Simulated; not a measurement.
# How long does B3LYP take for Ge2NH8Cl?

Ge2NH8Cl has 12 atoms, and is taken here as neutral and with spin multiplicity 1. A geometry optimisation at the B3LYP-D4/def2-SVP level (136 basis functions) took 26 s, on 4 threads of an Arm Neoverse V2. Every run below took under a minute.

Neighbour distances at the start: Ge–Ge 2.43 Å, Ge–Cl 2.22 Å, Ge–H 1.54 to 1.55 Å, N–H 1.02 to 1.04 Å. No bond of normal length joins Ge2H5Cl and NH3, which come within 2.57 Å. Geometry optimisation, run with an electronic-structure code. Settings: def2-SVP (136 functions). B3LYP-D4 took 26 s on 4 threads of an Arm Neoverse V2. Result: energy −4673.22435 hartree, dipole 2.41 D.

Neighbour distances at the start: Ge–Ge 2.45 Å, Ge–Cl 2.20 Å, Ge–H 1.53 to 1.54 Å, N–H 1.00 to 1.03 Å. No bond of normal length joins Ge2H5Cl and NH3, which come within 1.88 Å. Geometry optimisation, run with an electronic-structure code. Settings: def2-mTZVP (137 functions). HF took 20 s on 4 threads of an Arm Neoverse V2. Result: energy −4669.39582 hartree, dipole 2.75 D.

The B3LYP-D4/def2-SVP run was launched with `dft run input.yaml --threads 4 --pin off --max-ram 5120MiB --backend cpu --events-out ev --progress --plain --runs-dir out`.

Times are wall-clock times, each measured once on a host shared with other jobs, which makes it rough. The times of the program are those of a development build of December 2026. Unless noted, its times include a search for a lower state from other starts. The results hold for the settings shown, and need not be converged.
